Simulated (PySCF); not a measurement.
# Timings for C5H8F2O: OLYP and PBE0

C5H8F2O (SMILES CC=C(C)OC(F)F) has 16 atoms, and is taken here as neutral and with spin multiplicity 1. A TDDFT calculation at the PBE0/def2-SVPD level (233 basis functions) needed 35 s in PySCF, on 1 thread of an Arm Neoverse V2. Every run below took under a minute.

Neighbour distances: C–F 1.34 to 1.36 Å, C–O 1.34 to 1.41 Å, C–C 1.33 to 1.50 Å, C–H 1.08 to 1.11 Å. TDDFT calculations with polarisability, computed with PySCF 2.14.0 (with in-house routines). Settings: density fitting. Each one ran with 1 thread of an Arm Neoverse V2.

| Method | Basis | Lowest singlet excitation (eV) | HOMO–LUMO gap (eV) | Wall time | Notes |
| --- | --- | --- | --- | --- | --- |
| OLYP | ANO-RCC-VDZP (152 functions) | 5.18 | 5.15 | 20 s | 3 singlets and 2 triplets; continuum solvent, chloroform |
| PBE0 | def2-SVPD (233 functions) | 6.48 | 7.40 | 35 s | 6 singlets and 2 triplets |

No cost ratio is given, since the runs differ in settings.

Times are wall-clock times, each measured once on a shared host, where other jobs can slow it. The results hold for the settings shown, and need not be converged.
